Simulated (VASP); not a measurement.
ZrCu2 at 2 levels of theory: results, times and hardware

The system is a crystal of composition ZrCu2. A run at the r²SCAN level (3 atoms, 7×7×7 k mesh) needed 1.7 min in VASP, with 1 MPI rank on an Intel Xeon. Every run below took under five minutes.

Cell: 3 atoms, space group F-43m, edges of 3.816 Å, angles of 60°, 13.10 Å³ per atom. Single points, run with VASP 6.6.1. Settings: no spin polarisation.

Method  Basis                    k mesh  Gap (eV)  Pressure (GPa)  Wall time  Hardware                                                Notes
PBE     PAW (Cu, Zr_sv), 520 eV  9×9×9   none      60.1            25 s       1 MPI rank, Intel Xeon Platinum 8559C (Emerald Rapids)  also fields on a grid
r²SCAN  PAW (Cu, Zr_sv), 660 eV  7×7×7   none      56.6            1.7 min    1 MPI rank, Intel Xeon

No ratio is drawn from the two times, since the runs differ in hardware and settings. The time of r²SCAN includes a first step with PBE, which took 33 s.

Each step of the r²SCAN run was launched with:
    mpirun -np 1 vasp_std > vasp.out

Each time is the wall time of a single run on a shared host, where other jobs can slow it. Results belong to these settings; their convergence is not shown here.
